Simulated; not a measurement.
# CH6ClPSi at 11 levels of theory: results, times and hardware

CH6ClPSi (SMILES P[SiH2]CCl) has 10 atoms, and is taken here as neutral and with spin multiplicity 1. A run at the CCSD(T)/def2-TZVPP level (241 basis functions) needed 7.0 min, on 2 threads of an Arm Neoverse V1. Every run below took under ten minutes.

Neighbour distances include: Si–P 2.25 Å, C–Cl 1.78 Å, Si–C 1.89 Å, P–H 1.42 Å. Single points, run with an electronic-structure code. Hardware for each run: 2 threads of an Arm Neoverse V1.

| Method | Basis | Energy (hartree) | Correlation energy (hartree) | HOMO–LUMO gap (eV) | Dipole (D) | Wall time | Notes |
| --- | --- | --- | --- | --- | --- | --- | --- |
| BLYP-D4 | def2-TZVPP (241 functions) | −1132.79120 | – | 5.61 | – | 3.4 s |  |
| revPBE-D4 | def2-TZVPP (241 functions) | −1132.61689 | – | 5.68 | – | 3.2 s |  |
| B97M-V | def2-TZVPP (241 functions) | −1132.53432 | – | 6.24 | – | 17 s |  |
| r²SCAN-D4 | def2-TZVPP (241 functions) | −1132.70517 | – | 6.19 | 1.60 | 8.0 s | also forces |
| HSE06-D4 | def2-TZVPP (241 functions) | −1132.34253 | – | 6.97 | – | 6.0 s |  |
| PBE0-D4 | def2-TZVPP (241 functions) | −1132.36724 | – | 7.75 | – | 5.0 s |  |
| ωB97X-V | def2-TZVPP (241 functions) | −1132.63563 | – | 12.11 | – | 14 s |  |
| B2PLYP | def2-TZVPP (241 functions) | −1132.39381 | – | – | – | 9.0 s | 16 frozen orbitals |
| MP2 | def2-TZVP (178 functions) | −1131.20575 | −0.62339 | – | – | 6.5 s | 16 frozen orbitals; also forces |
| RPA@PBE | def2-TZVPP (241 functions) | −1131.67970 | −1.14968 | – | – | 7.5 s | 16 frozen orbitals |
| CCSD(T) | def2-TZVPP (241 functions) | −1131.32761 | −0.74350 | – | – | 7.0 min | 16 frozen orbitals |

At the same numerical settings on the same kind of machine, B2PLYP/def2-TZVPP took about 2.6 times as long as BLYP-D4/def2-TZVPP, RPA@PBE/def2-TZVPP about 2.2 times and CCSD(T)/def2-TZVPP about 120 times. No ratio to BLYP-D4/def2-TZVPP is drawn for r²SCAN-D4/def2-TZVPP or MP2/def2-TZVP, since the runs differ in settings.

The CCSD(T)/def2-TZVPP run was launched with `dft run in.yaml --threads 2 --pin off --events-out ev --progress --plain --max-ram 4352MiB`.

Times are wall-clock times, each measured once on a shared host, where other jobs can slow it. The program was a development build of December 2026, and later builds may differ in speed. Unless noted, its times include a search for a lower state from other starts. The results hold for the settings shown, and need not be converged.
